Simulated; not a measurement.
The cost of calculations on CH3FGeS

CH3FGeS has 7 atoms, and is taken here with a charge of +1 and with spin multiplicity 2. A run at the PBE0/def2-TZVPD level (204 basis functions) needed 35 s, on 2 threads of an Arm Neoverse V2. Every run below took under a minute.

Neighbour distances: Ge–S 2.23 Å, Ge–F 1.76 Å, C–S 1.82 Å, C–H 1.10 Å. Single point, computed with an electronic-structure code. Settings: def2-TZVPD (204 functions); unrestricted. PBE0 took 35 s on 2 threads of an Arm Neoverse V2. Result: energy −2614.19646 hartree.

Another geometry was used too. Neighbour distances: Ge–S 2.23 Å, Ge–F 1.76 Å, C–S 1.83 Å, C–H 1.00 to 1.17 Å. The geometry need not be a minimum. Single point with forces, run with an electronic-structure code. Settings: pcseg-2 (179 functions); restricted open-shell. r²SCANh took 10 s on 4 threads of an Intel Xeon Platinum 8488C (Sapphire Rapids). Result: energy −2614.64249 hartree.

The PBE0/def2-TZVPD run was launched with:
    dft run input.yaml --threads 2 --pin off --max-ram 5220MiB --events-out events.jsonl --progress --plain --runs-dir runs

Each time is the wall time of a single run on a shared host, where other jobs can slow it. The times of the program are those of a development build of December 2026. Unless noted, its times include a search for a lower state from other starts. The results hold for the settings shown, and need not be converged.
